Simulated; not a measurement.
# How long does CCSD(T) take for C3H7ClSn?

C3H7ClSn (SMILES CC[CH2][Sn][Cl]) has 12 atoms, and is taken here as neutral and with spin multiplicity 1. A run at the CCSD(T)/def2-SVP level (121 basis functions) took 25 s, on 2 threads of an Arm Neoverse V1.

Neighbour distances: Sn–Cl 2.41 Å, Sn–C 2.21 Å, C–C 1.52 Å, C–H 1.10 to 1.11 Å. Single points, run with an electronic-structure code. Settings: core potential. Each one ran with 2 threads of an Arm Neoverse V1.
- PBE0 (def2-SVPD, 175 functions; also forces): 8.1 s; energy −792.56829 hartree, HOMO–LUMO gap 3.75 eV, dipole 3.03 D
- MP2 (def2-TZVPP, 283 functions; 12 frozen orbitals): 12 s; energy −791.66153 hartree, correlation energy −1.02808 hartree
- CCSD(T) (def2-SVP, 121 functions; 12 frozen orbitals): 25 s; energy −791.08314 hartree, correlation energy −0.74253 hartree

No ratio to PBE0/def2-SVPD is drawn for MP2/def2-TZVPP or CCSD(T)/def2-SVP, since the runs differ in settings.

Another geometry was used too. Neighbour distances: Sn–Cl 2.36 Å, Sn–C 2.30 Å, C–C 1.52 to 1.53 Å, C–H 1.09 to 1.10 Å. Single point, computed with an electronic-structure code. Settings: def2-SVP (121 functions); no search from other starts; core potential. r²SCAN-D4 took 2.5 s on 2 threads of an Arm Neoverse V1. Result: energy −792.81580 hartree, HOMO–LUMO gap 2.21 eV.

The CCSD(T)/def2-SVP run was launched with `dft run input.yaml --threads 2 --pin off --max-ram 5220MiB --events-out events.jsonl --progress --plain --runs-dir runs`.

Times are wall-clock times, each measured once on a host shared with other jobs, which makes it rough. The program was a development build of December 2026, and later builds may differ in speed. Unless noted, its times include a search for a lower state from other starts. Results belong to these settings; their convergence is not shown here.
